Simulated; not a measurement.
# How long does CCSD(T) take for CH4InN?

CH4InN has 7 atoms, and is taken here with a charge of +1 and with spin multiplicity 2. A run at the CCSD(T)/def2-TZVPP level (168 basis functions) needed 2.6 min, on 2 threads of an AMD EPYC 7B13 (Zen 3). Every run below took under five minutes.

Neighbour distances: In–N 2.09 Å, C–N 1.26 Å, In–H 1.71 to 1.73 Å, C–H 1.10 to 1.11 Å. Single points, computed with an electronic-structure code. Settings: unrestricted; core potential. Each one ran with 2 threads of an AMD EPYC 7B13 (Zen 3).

| Method | Basis | Energy (hartree) | Correlation energy (hartree) | Wall time | Notes |
| --- | --- | --- | --- | --- | --- |
| PBE-D4 | def2-TZVPP (168 functions) | −284.95372 | – | 3.0 s |  |
| r²SCAN-D4 | def2-TZVPP (168 functions) | −285.08773 | – | 6.5 s |  |
| B3LYP-D4 | def2-TZVPP (168 functions) | −285.14790 | – | 4.1 s |  |
| PBE0-D4 | def2-TZVPP (168 functions) | −284.95635 | – | 3.8 s |  |
| ωB97M-V | def2-TZVPP (168 functions) | −284.97015 | – | 12 s |  |
| B2PLYP | def2-TZVPP (168 functions) | −284.77311 | – | 10 s | 6 frozen orbitals |
| MP2 | def2-QZVPP (316 functions) | −284.38354 | −0.79898 | 38 s | 6 frozen orbitals |
| CCSD(T) | def2-TZVPP (168 functions) | −284.22679 | −0.64815 | 2.6 min | 6 frozen orbitals |

No ratio to PBE-D4/def2-TZVPP is drawn for the higher levels, because of different settings or searches for a lower state.

The CCSD(T)/def2-TZVPP run was launched with `dft run in.yaml --threads 2 --pin off --events-out ev --progress --plain --max-ram 4352MiB`.

Times are wall-clock times, each measured once on a host shared with other jobs, which makes it rough. The program was a development build of December 2026, and later builds may differ in speed. Unless noted, its times include a search for a lower state from other starts. Results belong to these settings; their convergence is not shown here.
